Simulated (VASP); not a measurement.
VH at 2 levels of theory: results, times and hardware

The system is a crystal of composition VH. A relaxation of cell and atoms at the r²SCAN level (4 atoms, 10×10×5 k mesh) took 12 min in VASP, with 1 MPI rank on an AMD EPYC (Zen 5).

Starting cell: 4 atoms, space group P6_3/mmc, edges of 2.736, 2.736 and 4.936 Å, angles of 90°, 90° and 120°, 8.00 Å³ per atom. Relaxations of cell and atoms, computed with VASP 6.6.1. Further output: populations. Settings: spin-polarised.

Method  Basis                  k mesh   Relaxed volume (Å³/atom)  Gap (eV)  Wall time  Hardware
PBEsol  PAW (H, V_sv), 500 eV  18×18×9  7.69                      none      3.6 min    1 MPI rank, Intel Xeon
r²SCAN  PAW (H, V_sv), 600 eV  10×10×5  7.85                      none      12 min     1 MPI rank, AMD EPYC (Zen 5)

No cost ratio is given, since the runs differ in hardware and settings. The time of r²SCAN includes a first step with PBE, which took 39 s.

Each step of the r²SCAN run was launched with:
    mpirun -np 1 vasp_std > vasp.out

Each time is the wall time of a single run on a shared host, where other jobs can slow it. The results hold for the settings shown, and need not be converged.
